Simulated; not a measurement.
# Timings for C2H4CuFSi: r²SCAN, CCSD(T) and more

C2H4CuFSi (SMILES C=C[SiH](F)[Cu]) has 9 atoms, and is taken here as neutral and with spin multiplicity 1. A run at the CCSD(T)/def2-SVP level (111 basis functions) needed 17 s, on 2 threads of an Intel Xeon 6975P-C (Granite Rapids). Every run below took under a minute.

Neighbour distances include: Cu–Si 2.23 Å, Si–F 1.66 Å, Si–C 1.88 Å, C–C 1.35 Å. Single points, computed with an electronic-structure code. Hardware for each run: 2 threads of an Intel Xeon 6975P-C (Granite Rapids).

| Method | Basis | Energy (hartree) | Correlation energy (hartree) | HOMO–LUMO gap (eV) | Dipole (D) | Wall time | Notes |
| --- | --- | --- | --- | --- | --- | --- | --- |
| PBE0 | def2-TZVPD (241 functions) | −2108.04037 | – | 4.49 | 3.45 | 8.7 s | also forces |
| MP2 | def2-TZVPP (255 functions) | −2107.04535 | −1.56227 | – | – | 9.3 s | 13 frozen orbitals |
| CCSD(T) | def2-SVP (111 functions) | −2105.89736 | −0.96576 | – | – | 17 s | 13 frozen orbitals |

No ratio to PBE0/def2-TZVPD is drawn for MP2/def2-TZVPP or CCSD(T)/def2-SVP, since the runs differ in settings.

Another geometry was used too. Neighbour distances include: Cu–Si 2.25 Å, Si–F 1.65 Å, Si–C 1.90 Å, C–C 1.32 Å. Single point, computed with an electronic-structure code. Settings: def2-SVP (111 functions); no search from other starts. r²SCAN-D4 took 2.1 s on 2 threads of an Intel Xeon 6975P-C (Granite Rapids). Result: energy −2107.89616 hartree, HOMO–LUMO gap 3.07 eV.

The CCSD(T)/def2-SVP run was launched with `dft run input.yaml --threads 2 --pin off --max-ram 4350MiB --events-out events.jsonl --progress --plain --runs-dir runs`.

Times are wall-clock times, each measured once on a shared host, where other jobs can slow it. The program was a development build of December 2026, and later builds may differ in speed. Unless noted, its times include a search for a lower state from other starts. Results belong to these settings; their convergence is not shown here.
